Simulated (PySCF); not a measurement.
# How long does PBE0 take for C6H7?

C6H7 (SMILES C#CC=C[CH+]C) has 13 atoms, and is taken here with a charge of +1 and with spin multiplicity 1. A TDDFT calculation at the PBE0/def2-SVPD level (176 basis functions) took 26 s in PySCF, on 1 thread of an Intel Xeon Platinum 8259CL (Cascade Lake).

Neighbour distances: C–C 1.21 to 1.44 Å, C–H 1.06 to 1.10 Å. TDDFT calculations with polarisability, computed with PySCF 2.14.0 (with in-house routines). Settings: density fitting. Each run used 1 thread of an Intel Xeon Platinum 8259CL (Cascade Lake).

| Method | Basis | Lowest singlet excitation (eV) | HOMO–LUMO gap (eV) | Wall time | Notes |
| --- | --- | --- | --- | --- | --- |
| OPBE | def2-SVP (119 functions) | 2.72 | 2.64 | 9.5 s | 1 singlet; Tamm–Dancoff; continuum solvent, dimethylsulfoxide |
| PBE0 | def2-SVPD (176 functions) | 2.87 | 4.24 | 26 s | 6 singlets and 2 triplets; also fields on a grid |

No cost ratio is given, since the runs differ in settings.

Each time is the wall time of a single run on a host shared with other jobs, which makes it rough. Results belong to these settings; their convergence is not shown here.
